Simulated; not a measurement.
Timings for Pd2Cu: PBE, CCSD(T) and more

Pd2Cu has 3 atoms, and is taken here as neutral and with spin multiplicity 2. A run at the CCSD(T)/def2-TZVP level (125 basis functions) finished in 3.4 min, on 2 threads of an Arm Neoverse V1, building on an earlier run. Every run below took under five minutes.

Neighbour distances: Pd–Pd 2.52 Å, Pd–Cu 2.44 Å. Single points, computed with an electronic-structure code. Settings: no search from other starts. Each one ran with 2 threads of an Arm Neoverse V1.

Method        Basis                      Energy (hartree)  Correlation energy (hartree)  Wall time  Notes
PBE-D4        def2-TZVP (125 functions)  −1896.17073       –                             13 s       unrestricted; core potential; started from an earlier run
r²SCAN-D4     def2-TZVP (125 functions)  −1896.42917       –                             31 s       unrestricted; core potential; started from an earlier run
HF            STO-3G (72 functions)      −11399.20743      –                             26 s       unrestricted
BHLYP-D4      def2-TZVP (125 functions)  −1896.05385       –                             17 s       unrestricted; core potential; started from an earlier run
CAM-B3LYP-D4  def2-TZVP (125 functions)  −1896.36266       –                             14 s       unrestricted; core potential; started from an earlier run
r²SCANh-D4    def2-TZVP (125 functions)  −1896.36213       –                             24 s       unrestricted; core potential; started from an earlier run
MP2           def2-TZVP (125 functions)  −1894.65818       −1.65210                      58 s       5 frozen orbitals; restricted open-shell; core potential; also forces
RPA@PBE       def2-TZVP (125 functions)  −1894.72464       −1.84404                      11 s       9 frozen orbitals; unrestricted; core potential; started from an earlier run
CCSD(T)       def2-TZVP (125 functions)  −1894.33332       −1.32365                      3.4 min    9 frozen orbitals; unrestricted; core potential; started from an earlier run

No ratio to PBE-D4/def2-TZVP is drawn for the higher levels, because of different settings or a start from an earlier run. ⟨S²⟩ of the unrestricted determinant reaches 5.24, against 0.75 for a pure spin state. The T1 diagnostic reaches 0.067, so coupled cluster is less dependable here than usual.

The CCSD(T)/def2-TZVP run was launched with:
    dft run in.yaml --threads 2 --pin off --events-out ev --progress --plain --max-ram 4352MiB

Each time is the wall time of a single run on a shared host, where other jobs can slow it. The program was a development build of December 2026, and later builds may differ in speed. Results belong to these settings; their convergence is not shown here.
